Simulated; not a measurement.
# C5H4O4 at 3 levels of theory: results, times and hardware

C5H4O4 (SMILES O=C1CC=C(C(=O)O)O1) has 13 atoms, and is taken here as neutral and with spin multiplicity 1. A run at the CCSD(T)/def2-SVP level (146 basis functions) needed 58 s, on 4 threads of an Arm Neoverse V1.

Neighbour distances: C–O 1.19 to 1.38 Å, C–C 1.34 to 1.52 Å, O–H 0.97 Å, C–H 1.09 to 1.10 Å. Single points, computed with an electronic-structure code. Hardware for each run: 4 threads of an Arm Neoverse V1.
- MP2 (def2-TZVPP, 335 functions; 9 frozen orbitals): 12 s; energy −493.02078 hartree, correlation energy −1.69155 hartree
- CCSD(T) (def2-SVP, 146 functions; 9 frozen orbitals): 58 s; energy −492.18913 hartree, correlation energy −1.44139 hartree

No ratio is drawn from the two times, since the runs differ in settings.

Another geometry was used too. Neighbour distances: C–O 1.19 to 1.37 Å, C–C 1.34 to 1.52 Å, O–H 0.97 Å, C–H 1.07 to 1.09 Å. Single point, run with an electronic-structure code. Settings: def2-SVP (146 functions); no search from other starts. r²SCAN-D4 took 2.8 s on 4 threads of an Arm Neoverse V1. Result: energy −493.22062 hartree.

The CCSD(T)/def2-SVP run was launched with `dft run input.yaml --threads 4 --pin off --max-ram 7830MiB --events-out events.jsonl --progress --plain --runs-dir runs`.

Each time is the wall time of a single run on a shared host, where other jobs can slow it. The times of the program are those of a development build of December 2026. Unless noted, its times include a search for a lower state from other starts. Results belong to these settings; their convergence is not shown here.
